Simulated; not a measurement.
# BiTeBr at 2 levels of theory: results, times and hardware

The system is a crystal of composition BiTeBr. A relaxation of cell and atoms at the r²SCAN+rVV10 level (6 atoms, 6×4×4 k mesh) needed 2.8 min, on 2 threads of an Intel Xeon Platinum 8488C (Sapphire Rapids). Every run below took under five minutes.

Starting cell: 6 atoms, space group Pmmn, edges of 4.117, 5.787 and 9.211 Å, angles of 90°, 36.57 Å³ per atom. Relaxation of cell and atoms, run with an electronic-structure code. Further output: fields on a grid. Settings: plane waves to 500 eV with PAW; a 6×4×4 k mesh; no spin polarisation. r²SCAN+rVV10 took 2.8 min on 2 threads of an Intel Xeon Platinum 8488C (Sapphire Rapids). Result: relaxed volume 37.14 Å³/atom, gap 0.59 eV.

Starting cell: 6 atoms, edges of 4.133, 5.828 and 9.231 Å, angles of 88.6°, 89° and 89.8°, 37.04 Å³ per atom. Relaxation of cell and atoms, run with an electronic-structure code. Settings: plane waves to 420 eV with PAW; a 4×4×2 k mesh; no spin polarisation. PBEsol took 32 s on 2 threads of an Intel Xeon Platinum 8488C (Sapphire Rapids). Result: relaxed volume 36.60 Å³/atom, gap 0.28 eV.

The r²SCAN+rVV10 run was launched with `dft run input.yaml --threads 2 --pin off --max-ram 2211MiB --backend cpu --events-out ev --progress --plain --runs-dir out`.

Each time is the wall time of a single run on a shared host, where other jobs can slow it. The program was a development build of December 2026, and later builds may differ in speed. Gaps are read on the k mesh, which can miss the band edges. The results hold for the settings shown, and need not be converged.
